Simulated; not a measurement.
# Bi4Te at 7 levels of theory: results, times and hardware

Bi4Te has 5 atoms, and is taken here with a charge of −1 and with spin multiplicity 2. A run at the RPA@PBE/def2-TZVPD level (283 basis functions) took 41 s, on 4 threads of an Arm Neoverse V2, building on an earlier run. Every run below took under a minute.

Neighbour distances: Bi–Bi 3.00 to 3.11 Å, Bi–Te 2.79 Å. Single points, run with an electronic-structure code. Settings: def2-TZVPD (283 functions); unrestricted; no search from other starts; core potential; started from an earlier run. Each run used 4 threads of an Arm Neoverse V2.

| Method | Energy (hartree) | Correlation energy (hartree) | Wall time | Notes |
| --- | --- | --- | --- | --- |
| PBE-D4 | −1126.99177 | – | 14 s | also forces |
| r²SCAN-D4 | −1127.36891 | – | 28 s |  |
| B3LYP-D4 | −1127.25659 | – | 24 s |  |
| PBE0-D4 | −1126.89049 | – | 26 s |  |
| r²SCAN0-D4 | −1127.10773 | – | 46 s |  |
| MP2 | −1123.67995 | −2.20078 | 43 s | 20 frozen orbitals |
| RPA@PBE | −1124.09214 | −2.70680 | 41 s | 20 frozen orbitals |

No ratio to PBE-D4 is drawn for the higher levels, since the runs differ in settings. ⟨S²⟩ of the unrestricted determinant reaches 1.19, against 0.75 for a pure spin state.

The RPA@PBE run was launched with `dft run in.yaml --threads 4 --pin off --events-out ev --progress --plain --max-ram 4787MiB`.

Times are wall-clock times, each measured once on a shared host, where other jobs can slow it. The program was a development build of December 2026, and later builds may differ in speed. The results hold for the settings shown, and need not be converged.
